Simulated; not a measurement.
# How long does CCSD(T) take for AgF2?

AgF2 has 3 atoms, and is taken here with a charge of +1 and with spin multiplicity 1. A run at the CCSD(T)/def2-TZVPP level (118 basis functions) finished in 17 s, on 4 threads of an Arm Neoverse V1, building on an earlier run.

Neighbour distances: Ag–F 1.94 Å. Single points, run with an electronic-structure code. Settings: core potential. Each run used 4 threads of an Arm Neoverse V1.

| Method | Basis | Energy (hartree) | Correlation energy (hartree) | HOMO–LUMO gap (eV) | Wall time | Notes |
| --- | --- | --- | --- | --- | --- | --- |
| PBE-D4 | def2-TZVP (102 functions) | −346.08795 | – | – | 2.4 s | no search from other starts; started from an earlier run |
| r²SCAN-D4 | def2-TZVP (102 functions) | −346.21913 | – | – | 3.0 s | no search from other starts; started from an earlier run |
| PBE0-D4 | def2-TZVP (102 functions) | −346.03093 | – | 2.22 | 1.7 s |  |
| CCSD(T) | def2-TZVPP (118 functions) | −345.73107 | −1.22470 | – | 17 s | 2 frozen orbitals; no search from other starts; started from an earlier run |

No ratio to PBE-D4/def2-TZVP is drawn for r²SCAN-D4/def2-TZVP, PBE0-D4/def2-TZVP or CCSD(T)/def2-TZVPP, because of different settings or a start from an earlier run.

The CCSD(T)/def2-TZVPP run was launched with `dft run in.yaml --threads 4 --pin off --events-out ev --progress --plain --max-ram 3916MiB`.

Each time is the wall time of a single run on a shared host, where other jobs can slow it. The times of the program are those of a development build of December 2026. Unless noted, its times include a search for a lower state from other starts. The results hold for the settings shown, and need not be converged.
